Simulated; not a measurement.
# C4H12F4S2Sn: results and run times by method

C4H12F4S2Sn has 23 atoms, and is taken here as neutral and with spin multiplicity 3, which need not be its ground state. A run at the PBE0-D4/def2-SVP level (234 basis functions) took 19 s, on 4 threads of an Arm Neoverse V2. Every run below took under a minute.

Neighbour distances: Sn–S 2.65 Å, Sn–F 1.99 to 2.00 Å, C–S 1.83 Å, C–H 1.11 Å. Single points, run with an electronic-structure code. Settings: def2-SVP (234 functions); unrestricted; no search from other starts; core potential. Hardware for each run: 4 threads of an Arm Neoverse V2.

| Method | Energy (hartree) | Wall time | Notes |
| --- | --- | --- | --- |
| PBE-D4 | −1568.06628 | 11 s | started from an earlier run |
| r²SCAN-D4 | −1568.75300 | 34 s | started from an earlier run |
| PBE0-D4 | −1568.13873 | 19 s |  |

No ratio to PBE-D4 is drawn for r²SCAN-D4 or PBE0-D4, because of different settings or a start from an earlier run.

The PBE0-D4 run was launched with `dft run in.yaml --threads 4 --pin off --events-out ev --progress --plain --max-ram 6963MiB`.

Times are wall-clock times, each measured once on a shared host, where other jobs can slow it. The times of the program are those of a development build of December 2026. The results hold for the settings shown, and need not be converged.
